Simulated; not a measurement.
# TaPt2Ge3: results and run times by method

The system is a crystal of composition TaPt2Ge3. A run at the r²SCAN level (12 atoms, 6×6×6 k mesh) needed 40 s, on 1 thread of an Intel Xeon Platinum 8375C (Ice Lake). Every run below took under a minute.

Cell: 12 atoms, space group Pn-3m, edges of 6.094 Å, angles of 90°, 18.86 Å³ per atom. Single points with forces and stress, run with an electronic-structure code. Settings: no spin polarisation. Hardware for each run: 1 thread of an Intel Xeon Platinum 8375C (Ice Lake).
- PBE (plane waves to 420 eV with PAW; 4×4×4 mesh): 10 s; no gap, pressure 0.0 GPa
- r²SCAN (plane waves to 500 eV with PAW; 6×6×6 mesh): 40 s; no gap, pressure −3.9 GPa

No cost ratio is given, since the runs differ in settings.

The r²SCAN run was launched with `dft run input.yaml --threads 1 --pin off --max-ram 2560MiB --backend cpu --events-out ev --progress --plain --runs-dir out`.

Times are wall-clock times, each measured once on a host shared with other jobs, which makes it rough. The program was a development build of December 2026, and later builds may differ in speed. Results belong to these settings; their convergence is not shown here.
